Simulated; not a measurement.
C5H4O2S: results and run times by method

C5H4O2S (SMILES O=Cc1cc(S)co1) has 12 atoms, and is taken here as neutral and with spin multiplicity 1. A run at the CCSD(T)/def2-SVP level (136 basis functions) finished in 80 s, on 2 threads of an Intel Xeon at 2.5 GHz (Skylake/Cascade Lake).

Neighbour distances include: C–S 1.76 Å, C–O 1.21 to 1.36 Å, C–C 1.38 to 1.46 Å, S–H 1.35 Å. Single points, computed with an electronic-structure code. Each run used 2 threads of an Intel Xeon at 2.5 GHz (Skylake/Cascade Lake).

Method   Basis                       Energy (hartree)  Correlation energy (hartree)  Wall time  Notes
MP2      def2-TZVPP (315 functions)  −740.43717        −1.41592                      51 s       12 frozen orbitals
CCSD(T)  def2-SVP (136 functions)    −739.71253        −1.22389                      80 s       12 frozen orbitals

No cost ratio is given, since the runs differ in settings.

Another geometry was used too. Neighbour distances include: C–S 1.75 Å, C–O 1.20 to 1.35 Å, C–C 1.38 to 1.45 Å, S–H 1.33 Å. Single point, computed with an electronic-structure code. Settings: def2-SVP (136 functions); no search from other starts. r²SCAN-D4 took 7.2 s on 2 threads of an Intel Xeon at 2.5 GHz (Skylake/Cascade Lake). Result: energy −740.95073 hartree, HOMO–LUMO gap 3.22 eV.

The CCSD(T)/def2-SVP run was launched with:
    dft run input.yaml --threads 2 --pin off --max-ram 5220MiB --events-out events.jsonl --progress --plain --runs-dir runs

Times are wall-clock times, each measured once on a shared host, where other jobs can slow it. The times of the program are those of a development build of December 2026. Unless noted, its times include a search for a lower state from other starts. The results hold for the settings shown, and need not be converged.
